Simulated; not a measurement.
# Timings for BeB63N63: PBE, HSE06 and more

The system is a supercell of composition BeB63N63 with a charge of +1 per cell. A run at the HSE06 level (127 atoms, 1×1×1 shifted k mesh) took 57 s, on one NVIDIA H100 GPU and 4 threads of an AMD EPYC 7R13 (Zen 3), building on an earlier run.

Cell: 127 atoms, edges of 10.251 Å, angles of 60°, 6.00 Å³ per atom. Single points with forces, run with an electronic-structure code. Settings: spin-polarised; total moment held. Hardware for each run: one NVIDIA H100 GPU and 4 threads of an AMD EPYC 7R13 (Zen 3).

| Method | Basis | k mesh | Gap (eV) | Largest force (eV/Å) | Net moment (μB) | Wall time | Notes |
| --- | --- | --- | --- | --- | --- | --- | --- |
| PBE | PAW (an earlier set), 420 eV | 2×2×2 shifted | 0.70 | 0.134 | 1.00 | 16 s | started from an earlier run; also populations, field gradients and analysis of states |
| r²SCAN | PAW (an earlier set), 500 eV | 1×1×1 shifted | 1.37 | 0.075 | 1.00 | 6.7 s |  |
| HSE06 | PAW (an earlier set), 420 eV | 1×1×1 shifted | 1.86 | 0.201 | 1.00 | 57 s | started from an earlier run; also populations, field gradients and analysis of states |

No ratio to PBE is drawn for r²SCAN or HSE06, since the runs differ in settings.

Each time is the wall time of a single run on a host shared with other jobs, which makes it rough. Other jobs may have used the GPU too. The program was a development build of December 2026, and later builds may differ in speed. With spin, its times can include a search for a lower state. Gaps lie between the cell's highest filled and lowest empty level on the k mesh. The 1×1×1 mesh is coarse, and a denser one would cost more. The results hold for the settings shown, and need not be converged.
